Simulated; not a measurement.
What r²SCAN and CCSD(T) cost for C2H5ClSi

C2H5ClSi (SMILES C=[Si](C)Cl) has 9 atoms, and is taken here as neutral and with spin multiplicity 1. A run at the CCSD(T)/def2-SVP level (89 basis functions) finished in 7.8 s, on 2 threads of an Intel Xeon at 2.5 GHz (Skylake/Cascade Lake).

Neighbour distances: Si–Cl 2.07 Å, Si–C 1.70 to 1.86 Å, C–H 1.08 to 1.09 Å. Single points, computed with an electronic-structure code. Hardware for each run: 2 threads of an Intel Xeon at 2.5 GHz (Skylake/Cascade Lake).

Method   Basis                       Energy (hartree)  Correlation energy (hartree)  Wall time  Notes
MP2      def2-TZVPP (216 functions)  −827.78998        −0.64981                      9.3 s      12 frozen orbitals
CCSD(T)  def2-SVP (89 functions)     −827.36008        −0.57267                      7.8 s      12 frozen orbitals

No ratio is drawn from the two times, since the runs differ in settings.

Another geometry was used too. Neighbour distances: Si–Cl 1.99 Å, Si–C 1.80 to 1.82 Å, C–H 1.10 Å. Single point, computed with an electronic-structure code. Settings: def2-TZVPD (208 functions); no search from other starts. PBE0 took 1.6 s on 2 threads of an Intel Xeon 6975P-C (Granite Rapids). Result: energy −828.59692 hartree.

Another geometry was used too. Neighbour distances: Si–Cl 2.03 Å, Si–C 1.75 to 1.89 Å, C–H 1.07 to 1.09 Å. Single point, computed with an electronic-structure code. Settings: def2-SVP (89 functions); no search from other starts. r²SCAN-D4 took 5.4 s on 2 threads of an Intel Xeon at 2.5 GHz (Skylake/Cascade Lake). Result: energy −828.52051 hartree.

The CCSD(T)/def2-SVP run was launched with:
    dft run input.yaml --threads 2 --pin off --max-ram 4350MiB --events-out events.jsonl --progress --plain --runs-dir runs

Each time is the wall time of a single run on a host shared with other jobs, which makes it rough. The program was a development build of December 2026, and later builds may differ in speed. Unless noted, its times include a search for a lower state from other starts. The results hold for the settings shown, and need not be converged.
